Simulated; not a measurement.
The cost of calculations on Zr6H16O20

Zr6H16O20 has 42 atoms, and is taken here as neutral and with spin multiplicity 3, which need not be its ground state. A run at the PBE0-D4/def2-SVP level (546 basis functions) needed 28 s, on one NVIDIA H100 GPU and 2 threads of an AMD EPYC 7R13 (Zen 3). Every run below took under a minute.

Neighbour distances: Zr–Zr 3.23 to 4.36 Å, Zr–O 1.94 to 2.43 Å, Zr–H 2.53 Å, O–H 0.97 to 1.02 Å. Single points, run with an electronic-structure code. Settings: def2-SVP (546 functions); unrestricted; no search from other starts; density fitting; core potential. Hardware for each run: one NVIDIA H100 GPU and 2 threads of an AMD EPYC 7R13 (Zen 3).

Method   Energy (hartree)  Wall time  Notes
PBE-D4   −1795.50749       17 s       started from an earlier run
PBE0-D4  −1795.26663       28 s

No ratio is drawn from the two times, since the runs differ in settings.

The PBE0-D4 run was launched with:
    dft run in.yaml --threads 2 --pin off --events-out ev --progress --plain --max-ram 22528MiB --backend cuda --devices 0, --max-vram 18GiB

Each time is the wall time of a single run on a host shared with other jobs, which makes it rough. Other jobs may have used the GPU too. The times of the program are those of a development build of December 2026. The results hold for the settings shown, and need not be converged.
